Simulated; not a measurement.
# Be6S6: results and run times by method

Be6S6 has 12 atoms, and is taken here as neutral and with spin multiplicity 1. A run at the CCSD(T)/def2-SVP level (162 basis functions) took 57 s, on 4 threads of an Arm Neoverse V2, building on an earlier run.

Neighbour distances: Be–S 1.90 Å. Single points, computed with an electronic-structure code. Settings: no search from other starts. Each one ran with 4 threads of an Arm Neoverse V2.

| Method | Basis | Energy (hartree) | Correlation energy (hartree) | HOMO–LUMO gap (eV) | Wall time | Notes |
| --- | --- | --- | --- | --- | --- | --- |
| PBE-D4 | def2-TZVP (336 functions) | −2477.08613 | – | 4.73 | 8.0 s | started from an earlier run; also forces |
| B97M-V | def2-TZVP (336 functions) | −2477.82416 | – | 5.35 | 30 s | started from an earlier run |
| r²SCAN-D4 | def2-TZVP (336 functions) | −2478.08281 | – | 5.32 | 15 s | started from an earlier run |
| HF | STO-3G (84 functions) | −2446.56148 | – | 12.89 | 0.90 s |  |
| LC-ωPBE | def2-TZVP (336 functions) | −2477.45496 | – | 11.20 | 12 s | started from an earlier run |
| PBE0-D4 | def2-TZVP (336 functions) | −2477.31675 | – | 6.65 | 17 s | started from an earlier run |
| r²SCANh-D4 | def2-TZVP (336 functions) | −2478.07270 | – | 6.00 | 23 s | started from an earlier run |
| MP2 | def2-TZVP (336 functions) | −2475.06897 | −1.37803 | – | 13 s | 30 frozen orbitals; started from an earlier run |
| RPA@PBE | def2-TZVP (336 functions) | −2475.95107 | −2.36120 | – | 18 s | 30 frozen orbitals; started from an earlier run |
| CCSD(T) | def2-SVP (162 functions) | −2473.76017 | −1.00393 | – | 57 s | 30 frozen orbitals; started from an earlier run |

No ratio to PBE-D4/def2-TZVP is drawn for the higher levels, since the runs differ in settings.

The CCSD(T)/def2-SVP run was launched with `dft run in.yaml --threads 4 --pin off --events-out ev --progress --plain --max-ram 4787MiB`.

Each time is the wall time of a single run on a shared host, where other jobs can slow it. The program was a development build of December 2026, and later builds may differ in speed. The results hold for the settings shown, and need not be converged.
